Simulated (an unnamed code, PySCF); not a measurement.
How long does PBE0 take for C5H2ClFO2?

C5H2ClFO2 (SMILES O=c1oc(Cl)ccc1F) has 11 atoms, and is taken here as neutral and with spin multiplicity 1. An NMR calculation at the PBE0/pcSseg-1 level (170 basis functions) finished in 26 s in PySCF, on 1 thread of an Intel Xeon Platinum 8488C (Sapphire Rapids).

Neighbour distances include: C–Cl 1.71 Å, C–F 1.34 Å, C–O 1.19 to 1.40 Å, C–C 1.35 to 1.46 Å. Single points, computed with the unnamed code. Each one ran with 4 threads of an Arm Neoverse V1.

Method     Basis                     Energy (hartree)  Notes
r²SCAN-D4  def2-SVP (140 functions)  −901.47693        no search from other starts
HF         STO-3G (51 functions)     −888.42547

Another geometry was used too. Neighbour distances include: C–Cl 1.68 Å, C–F 1.34 Å, C–O 1.19 to 1.42 Å, C–C 1.35 to 1.47 Å. The geometry need not be a minimum. NMR calculation, computed with PySCF 2.14.0 (with in-house routines). Settings: pcSseg-1 (170 functions); density fitting. PBE0 took 26 s on 1 thread of an Intel Xeon Platinum 8488C (Sapphire Rapids). Result: mean C shielding 42.8 ppm, mean H shielding 24.63 ppm, HOMO–LUMO gap 4.95 eV.

The r²SCAN-D4/def2-SVP run was launched with:
    dft run input.yaml --threads 4 --pin off --max-ram 7830MiB --events-out events.jsonl --progress --plain --runs-dir runs

Times are wall-clock times, each measured once on a shared host, where other jobs can slow it. The unnamed code was a development build of December 2026. Results belong to these settings; their convergence is not shown here.
